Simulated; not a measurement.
# What HF and r²SCAN cost for AlSiH2TeF

AlSiH2TeF (SMILES F[Si]1=[Te+][AlH2-]1) has 6 atoms, and is taken here as neutral and with spin multiplicity 1. A run at the r²SCAN-D4/def2-SVP level (86 basis functions) finished in 4.8 s, on 1 thread of an Intel Xeon at 2.5 GHz (Skylake/Cascade Lake).

Neighbour distances include: Si–Te 2.52 Å, Al–Te 2.58 Å, Al–Si 2.49 Å, Si–F 1.65 Å. Single points, computed with an electronic-structure code. Each one ran with 1 thread of an Intel Xeon at 2.5 GHz (Skylake/Cascade Lake).

| Method | Basis | Energy (hartree) | Wall time | Notes |
| --- | --- | --- | --- | --- |
| r²SCAN-D4 | def2-SVP (86 functions) | −900.79885 | 4.8 s | no search from other starts; core potential |
| HF | STO-3G (52 functions) | −7170.97867 | 1.8 s |  |

No ratio is drawn from the two times, since the runs differ in settings.

The r²SCAN-D4/def2-SVP run was launched with `dft run input.yaml --threads 1 --pin off --max-ram 2610MiB --events-out events.jsonl --progress --plain --runs-dir runs`.

Times are wall-clock times, each measured once on a shared host, where other jobs can slow it. The times of the program are those of a development build of December 2026. Unless noted, its times include a search for a lower state from other starts. The results hold for the settings shown, and need not be converged.
